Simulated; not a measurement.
# What PBE and CCSD(T) cost for SiH4BrCl

SiH4BrCl has 7 atoms, and is taken here as neutral and with spin multiplicity 1. A run at the CCSD(T)/def2-TZVPP level (188 basis functions) took 38 s, on 4 threads of an Arm Neoverse V2.

Neighbour distances: Si–Br 2.60 Å, Si–Cl 2.09 Å, Si–H 1.46 to 1.77 Å. The geometry comes from a search for a transition state. Single points, computed with an electronic-structure code. Each one ran with 4 threads of an Arm Neoverse V2.

| Method | Basis | Energy (hartree) | Correlation energy (hartree) | HOMO–LUMO gap (eV) | Wall time | Notes |
| --- | --- | --- | --- | --- | --- | --- |
| LDA | def2-TZVPP (188 functions) | −3320.02869 | – | – | 0.75 s |  |
| PBE-D4 | def2-TZVPP (188 functions) | −3325.54343 | – | – | 1.2 s |  |
| B97M-V | def2-TZVPP (188 functions) | −3325.60727 | – | – | 6.0 s |  |
| r²SCAN-D4 | def2-TZVPP (188 functions) | −3326.19749 | – | – | 2.7 s |  |
| HF | STO-3G (40 functions) | −3287.04721 | – | – | 0.10 s |  |
| B3LYP-D4 | def2-TZVPP (188 functions) | −3326.34386 | – | – | 1.8 s |  |
| PBE0-D4 | def2-TZVPP (188 functions) | −3325.69809 | – | 6.43 | 1.9 s |  |
| ωB97M-V | def2-TZVPP (188 functions) | −3326.06140 | – | – | 5.5 s |  |
| B2PLYP | def2-TZVPP (188 functions) | −3325.62379 | – | – | 3.0 s | 19 frozen orbitals |
| MP2 | def2-QZVPP (349 functions) | −3324.22961 | −0.98509 | – | 9.5 s | 19 frozen orbitals |
| RPA@PBE | def2-TZVPP (188 functions) | −3324.16951 | −1.04698 | – | 2.4 s | 19 frozen orbitals |
| CCSD(T) | def2-TZVPP (188 functions) | −3323.87256 | −0.69978 | – | 38 s | 19 frozen orbitals |

With matching settings and hardware, B2PLYP/def2-TZVPP took about 2.5 times as long as PBE-D4/def2-TZVPP, RPA@PBE/def2-TZVPP about 2.0 times and CCSD(T)/def2-TZVPP about 31 times. No ratio to PBE-D4/def2-TZVPP is drawn for MP2/def2-QZVPP, since the runs differ in settings.

The CCSD(T)/def2-TZVPP run was launched with `dft run in.yaml --threads 4 --pin off --events-out ev --progress --plain --max-ram 9574MiB`.

Each time is the wall time of a single run on a host shared with other jobs, which makes it rough. The times of the program are those of a development build of December 2026. Unless noted, its times include a search for a lower state from other starts. Results belong to these settings; their convergence is not shown here.
